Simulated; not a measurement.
# SnSi2NH6Cl: results and run times by method

SnSi2NH6Cl (SMILES [SiH3][N]([SnH])[SiH2]Cl) has 11 atoms, and is taken here as neutral and with spin multiplicity 1. A run at the r²SCAN-D4/def2-SVP level (124 basis functions) finished in 2.4 s, on 2 threads of a virtual AMD Turin (Zen 5). Every run below took under ten seconds.

Neighbour distances include: Sn–N 2.10 Å, Si–Cl 2.00 Å, Si–N 1.73 to 1.75 Å, Sn–H 1.84 Å. Single points, computed with an electronic-structure code. Each run used 2 threads of a virtual AMD Turin (Zen 5).

| Method | Basis | Energy (hartree) | HOMO–LUMO gap (eV) | Wall time | Notes |
| --- | --- | --- | --- | --- | --- |
| r²SCAN-D4 | def2-SVP (124 functions) | −1311.51971 | 2.80 | 2.4 s | no search from other starts; core potential |
| HF | STO-3G (65 functions) | −7046.38726 | – | 0.75 s |  |

No cost ratio is given, since the runs differ in settings.

The r²SCAN-D4/def2-SVP run was launched with `dft run input.yaml --threads 2 --pin off --max-ram 5220MiB --events-out events.jsonl --progress --plain --runs-dir runs`.

Each time is the wall time of a single run on a host shared with other jobs, which makes it rough. The times of the program are those of a development build of December 2026. Unless noted, its times include a search for a lower state from other starts. Results belong to these settings; their convergence is not shown here.
